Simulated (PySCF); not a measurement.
# How long does PBE0 take for C5H7FSe?

C5H7FSe (SMILES C=CC(=CF)[Se]C) has 14 atoms, and is taken here as neutral and with spin multiplicity 1. An NMR calculation at the PBE0/pcSseg-1 level (178 basis functions) needed 23 s in PySCF, on 1 thread of an Arm Neoverse V1. Every run below took under a minute.

Neighbour distances: C–Se 1.92 to 1.95 Å, C–F 1.34 Å, C–C 1.33 to 1.46 Å, C–H 1.08 to 1.09 Å. NMR calculations with field gradients, computed with PySCF 2.14.0 (with in-house routines). Settings: density fitting. Hardware for each run: 1 thread of an Arm Neoverse V1.

| Method | Basis | Mean C shielding (ppm) | Mean H shielding (ppm) | HOMO–LUMO gap (eV) | Wall time | Notes |
| --- | --- | --- | --- | --- | --- | --- |
| BP86 | 6-311G** (194 functions) | 74.6 | 27.41 | 3.40 | 24 s | continuum solvent, cyclohexane; also a triplet excitation |
| PBE0 | pcSseg-1 (178 functions) | 73.3 | 27.09 | 5.29 | 23 s |  |

No ratio is drawn from the two times, since the runs differ in settings.

Times are wall-clock times, each measured once on a host shared with other jobs, which makes it rough. The results hold for the settings shown, and need not be converged.
